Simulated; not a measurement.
# How long does RPA@PBE take for C3H12Cl6In3N3?

C3H12Cl6In3N3 has 27 atoms, and is taken here as neutral and with spin multiplicity 1. A run at the RPA@PBE/def2-SVP level (330 basis functions) finished in 9.5 s, on one NVIDIA H100 GPU and 2 threads of an AMD EPYC 7R13 (Zen 3), building on an earlier run.

Neighbour distances include: In–Cl 2.37 to 2.38 Å, In–N 2.20 to 2.22 Å, C–N 1.49 Å, N–H 1.03 Å. Single points, computed with an electronic-structure code. Settings: no search from other starts. Each one ran with one NVIDIA H100 GPU and 2 threads of an AMD EPYC 7R13 (Zen 3).

| Method | Basis | Energy (hartree) | Correlation energy (hartree) | HOMO–LUMO gap (eV) | Dipole (D) | Wall time | Notes |
| --- | --- | --- | --- | --- | --- | --- | --- |
| PBE-D4 | def2-SVP (330 functions) | −3615.30036 | – | 3.78 | – | 4.6 s | core potential; started from an earlier run |
| r²SCAN-D4 | def2-TZVP (630 functions) | −3617.94131 | – | 4.30 | – | 7.0 s | density fitting; core potential; started from an earlier run |
| HF | STO-3G (177 functions) | −20057.40183 | – | 14.44 | – | 3.5 s |  |
| PBE0-D4 | def2-SVP (330 functions) | −3615.56807 | – | 6.05 | – | 6.0 s | core potential; started from an earlier run |
| ωB97M-V | def2-TZVP (630 functions) | −3617.64898 | – | 10.13 | 2.07 | 16 s | density fitting; core potential; started from an earlier run; also forces |
| MP2 | def2-SVP (330 functions) | −3609.96634 | −2.02008 | – | – | 5.5 s | 48 frozen orbitals; core potential; started from an earlier run |
| RPA@PBE | def2-SVP (330 functions) | −3611.04621 | −3.27489 | – | – | 9.5 s | 48 frozen orbitals; core potential; started from an earlier run |

No ratio to PBE-D4/def2-SVP is drawn for the higher levels, because of different settings or a start from an earlier run.

The RPA@PBE/def2-SVP run was launched with `dft run in.yaml --threads 2 --pin off --events-out ev --progress --plain --max-ram 22528MiB --backend cuda --devices 0, --max-vram 18GiB`.

Times are wall-clock times, each measured once on a shared host, where other jobs can slow it. Other jobs may have used the GPU too. The times of the program are those of a development build of December 2026. Results belong to these settings; their convergence is not shown here.
